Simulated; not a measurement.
# Timings for AlH4O2: PBE, CCSD(T) and more

AlH4O2 has 7 atoms, and is taken here with a charge of +1 and with spin multiplicity 1. A run at the CCSD(T)/def2-TZVPP level (160 basis functions) took 17 s, on 2 threads of an Arm Neoverse V1. Every run below took under a minute.

Neighbour distances: Al–O 1.62 Å, O–H 0.95 to 1.15 Å. No bond of normal length joins AlHO and H3O, which come within 2.02 Å. Single points, run with an electronic-structure code. Settings: def2-TZVPP (160 functions). Each run used 2 threads of an Arm Neoverse V1.
- PBE-D4: 1.2 s; energy −394.82248 hartree
- r²SCAN-D4: 2.5 s; energy −395.01057 hartree
- B3LYP-D4: 1.8 s; energy −395.14746 hartree
- PBE0-D4: 1.5 s; energy −394.84025 hartree, HOMO–LUMO gap 6.95 eV
- ωB97M-V: 5.5 s; energy −395.04632 hartree
- CCSD(T) (7 frozen orbitals): 17 s; energy −394.42111 hartree, correlation energy −0.60363 hartree

On like hardware and at like settings, r²SCAN-D4 took about 2.0 times as long as PBE-D4, ωB97M-V about 4.4 times and CCSD(T) about 14 times.

The CCSD(T) run was launched with `dft run in.yaml --threads 2 --pin off --events-out ev --progress --plain --max-ram 4352MiB`.

Each time is the wall time of a single run on a shared host, where other jobs can slow it. The program was a development build of December 2026, and later builds may differ in speed. Unless noted, its times include a search for a lower state from other starts. The results hold for the settings shown, and need not be converged.
